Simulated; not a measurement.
# The cost of calculations on C10H10ClF13Si

C10H10ClF13Si has 35 atoms, and is taken here with a charge of −1 and with spin multiplicity 2. A run at the PBE0-D4/def2-TZVP level (847 basis functions) took 40 s, on one NVIDIA H100 GPU and 2 threads of an AMD EPYC 7R13 (Zen 3).

Neighbour distances include: Si–Cl 2.09 Å, Si–C 1.87 to 1.88 Å, C–F 1.33 to 1.36 Å, C–C 1.52 to 1.56 Å. Single points, run with an electronic-structure code. Settings: def2-TZVP (847 functions); unrestricted; no search from other starts; density fitting. Each one ran with one NVIDIA H100 GPU and 2 threads of an AMD EPYC 7R13 (Zen 3).
- LDA (started from an earlier run): 28 s; energy −2421.21713 hartree
- PBE-D4 (started from an earlier run): 37 s; energy −2433.52884 hartree
- PBE0-D4: 40 s; energy −2433.60173 hartree

No ratio to PBE-D4 is drawn for PBE0-D4, since the runs differ in settings. The highest filled level lies above zero in at least one run, where the extra charge is then held only by the finite basis. A busy host probably lengthened the runs of LDA, PBE-D4 and PBE0-D4.

The PBE0-D4 run was launched with `dft run in.yaml --threads 2 --pin off --events-out ev --progress --plain --max-ram 32768MiB --backend cuda --devices 0, --max-vram 18GiB`.

Each time is the wall time of a single run on a shared host, where other jobs can slow it. Other jobs may have used the GPU too. The times of the program are those of a development build of December 2026. The results hold for the settings shown, and need not be converged.
